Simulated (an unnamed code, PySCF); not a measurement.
GeF2 at 16 levels of theory: results, times and hardware

GeF2 has 3 atoms, and is taken here with a charge of +1 and with spin multiplicity 2. A run at the CCSD(T)/def2-TZVPP level (110 basis functions) took 17 s in the unnamed code, on one NVIDIA H100 GPU and 2 threads of an AMD EPYC 7R13 (Zen 3).

Neighbour distances: Ge–F 1.80 Å. Single points, run with the unnamed code. Settings: STO-3G (28 functions); unrestricted. Hardware for each run: 1 thread of an Arm Neoverse V1.

Method    Energy (hartree)  Correlation energy (hartree)  Wall time  Notes
PBE       −2248.99914       –                             8.4 s
SVWN5     −2244.90348       –                             5.1 s
r²SCAN    −2249.58114       –                             26 s
HF        −2247.56258       –                             1.1 s
HSE06     −2249.16614       –                             3.9 s
PBE0      −2249.17458       –                             2.8 s
ωB97M-V   −2249.63769       –                             34 s
B2PLYP    −2249.02233       –                             4.2 s      11 frozen orbitals
MP2       −2247.63854       −0.07596                      1.9 s      11 frozen orbitals
RPA@PBE   −2247.74563       −0.31881                      12 s       11 frozen orbitals
CCSD(T)   −2247.68389       −0.12131                      2.3 s      11 frozen orbitals
CCSDT     −2247.68885       −0.12627                      7.5 s      11 frozen orbitals
CCSDT(Q)  −2247.69115       −0.12857                      14 s       11 frozen orbitals
full CI   −2247.68938       –                             14 s       11 frozen orbitals

No ratio to PBE is drawn for the higher levels, because of different settings or searches for a lower state. CCSDT(Q) lies 7.26 millihartree below CCSD(T).

The geometry is the same as above. Single points, run with PySCF 2.14.0. Settings: STO-3G (28 functions); unrestricted. Each run used 1 thread of an AMD EPYC 9R45 (Zen 5).

Method   Energy (hartree)  Correlation energy (hartree)  Notes
PBE      −2248.99914       –
r²SCAN   −2249.58115       –
B3LYP    −2249.51956       –
B2PLYP   −2249.02233       –                             11 frozen orbitals
MP2      −2247.63854       −0.07596                      11 frozen orbitals
CISD     −2247.67059       −0.10801                      11 frozen orbitals
CCSD(T)  −2247.68389       −0.12131                      11 frozen orbitals
CCSDT    −2247.68885       −0.12627                      11 frozen orbitals

CCSDT lies 4.96 millihartree below CCSD(T).

Another geometry was used too. Neighbour distances: Ge–F 1.74 Å. Single points, computed with the unnamed code.

Method   Basis                       Energy (hartree)  Correlation energy (hartree)  Wall time  Hardware                                            Notes
PBE      cc-pVDZ (55 functions)      −2275.83112       –                             1.4 s      1 thread, Arm Neoverse V2                           unrestricted
CCSD(T)  def2-TZVPP (110 functions)  −2274.62153       −0.60227                      17 s       1 × NVIDIA H100 + 2 threads, AMD EPYC 7R13 (Zen 3)  16 frozen orbitals; restricted open-shell

No cost ratio is given, since the runs differ in hardware and settings. A busy host probably lengthened the run of CCSD(T)/def2-TZVPP.

The CCSD(T)/def2-TZVPP run was launched with:
    dft run in.yaml --threads 2 --pin off --events-out ev --progress --plain --max-ram 24576MiB --backend cuda --devices 0, --max-vram 18GiB

Each time is the wall time of a single run on a host shared with other jobs, which makes it rough. Other jobs may have used the GPU too. The unnamed code was a development build of December 2026, and later builds may differ in speed. Unless noted, its times include a search for a lower state from other starts. The results hold for the settings shown, and need not be converged.
